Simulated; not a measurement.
# The cost of calculations on AlSiH3Se

AlSiH3Se has 6 atoms, and is taken here as neutral and with spin multiplicity 1. A run at the CCSD(T)/def2-TZVPP level (174 basis functions) needed 54 s, on 2 threads of an Arm Neoverse V1.

Neighbour distances include: Si–Se 2.19 Å, Al–Se 2.47 Å, Al–Si 2.48 Å, Si–H 1.50 Å. Single points, computed with an electronic-structure code. Settings: def2-TZVPP (174 functions). Each one ran with 2 threads of an Arm Neoverse V1.
- PBE-D4: 2.6 s; energy −2934.66089 hartree
- r²SCAN-D4: 6.0 s; energy −2935.23903 hartree
- B3LYP-D4: 4.0 s; energy −2935.39260 hartree
- PBE0-D4: 4.7 s; energy −2934.78653 hartree, HOMO–LUMO gap 4.14 eV
- ωB97M-V: 15 s; energy −2935.12424 hartree
- CCSD(T) (19 frozen orbitals): 54 s; energy −2932.98131 hartree, correlation energy −0.51740 hartree

On like hardware and at like settings, r²SCAN-D4 took about 2.3 times as long as PBE-D4, ωB97M-V about 5.7 times and CCSD(T) about 21 times.

The CCSD(T) run was launched with `dft run in.yaml --threads 2 --pin off --events-out ev --progress --plain --max-ram 4352MiB`.

Each time is the wall time of a single run on a shared host, where other jobs can slow it. The times of the program are those of a development build of December 2026. Unless noted, its times include a search for a lower state from other starts. The results hold for the settings shown, and need not be converged.
